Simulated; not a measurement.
# CH5FInN at 11 levels of theory: results, times and hardware

CH5FInN (SMILES C[NH][InH][F]) has 9 atoms, and is taken here as neutral and with spin multiplicity 3, which need not be its ground state. A run at the CCSD(T)/def2-SVP level (93 basis functions) finished in 4.1 min, on 1 thread of an Arm Neoverse V2.

Neighbour distances include: In–F 1.96 Å, In–N 1.98 Å, C–N 1.45 Å, In–H 1.68 Å. Single points, computed with an electronic-structure code. Settings: def2-SVP (93 functions); unrestricted; core potential. Each one ran with 1 thread of an Arm Neoverse V2.

| Method | Energy (hartree) | Correlation energy (hartree) | Wall time | Notes |
| --- | --- | --- | --- | --- |
| PBE | −385.32126 | – | 46 s |  |
| revPBE | −385.52676 | – | 49 s |  |
| r²SCAN | −385.51609 | – | 1.7 min |  |
| HF | −383.59711 | – | 18 s |  |
| B3LYP | −385.60711 | – | 42 s |  |
| PBE0 | −385.33082 | – | 41 s |  |
| ωB97M-V | −385.39949 | – | 4.0 min |  |
| B2PLYP | −385.07849 | – | 41 s | 7 frozen orbitals |
| MP2 | −384.15097 | −0.55387 | 18 s | 7 frozen orbitals |
| RPA@PBE | −384.47788 | −0.96385 | 79 s | 7 frozen orbitals |
| CCSD(T) | −384.21117 | −0.61406 | 4.1 min | 7 frozen orbitals |

No ratio to PBE is drawn for the higher levels, because of different settings or searches for a lower state. MP2 gives 90 % of the correlation energy of CCSD(T).

The CCSD(T) run was launched with `dft run job.yaml --threads 1 --pin off --max-ram 2610MiB --events-out events.jsonl --progress --plain --runs-dir runs`.

Times are wall-clock times, each measured once on a shared host, where other jobs can slow it. The times of the program are those of a development build of December 2026. Unless noted, its times include a search for a lower state from other starts. The results hold for the settings shown, and need not be converged.
